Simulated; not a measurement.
# SiPNH2 at 2 levels of theory: results, times and hardware

SiPNH2 (SMILES N=P#[SiH]) has 5 atoms, and is taken here as neutral and with spin multiplicity 1. A run at the r²SCAN-D4/def2-SVP level (60 basis functions) finished in 5.1 s, on 1 thread of an Intel Xeon at 2.5 GHz (Skylake/Cascade Lake). Every run below took under ten seconds.

Neighbour distances: Si–P 2.26 Å, P–N 1.57 Å, Si–H 1.50 Å, N–H 1.02 Å. Single points, run with an electronic-structure code. Each one ran with 1 thread of an Intel Xeon at 2.5 GHz (Skylake/Cascade Lake).
- r²SCAN-D4 (def2-SVP, 60 functions; no search from other starts): 5.1 s; energy −686.36765 hartree
- HF (STO-3G, 25 functions): 0.82 s; energy −677.27850 hartree

No cost ratio is given, since the runs differ in settings. A busy host probably lengthened the run of r²SCAN-D4/def2-SVP.

The r²SCAN-D4/def2-SVP run was launched with `dft run input.yaml --threads 1 --pin off --max-ram 2610MiB --events-out events.jsonl --progress --plain --runs-dir runs`.

Times are wall-clock times, each measured once on a host shared with other jobs, which makes it rough. The program was a development build of December 2026, and later builds may differ in speed. Unless noted, its times include a search for a lower state from other starts. Results belong to these settings; their convergence is not shown here.
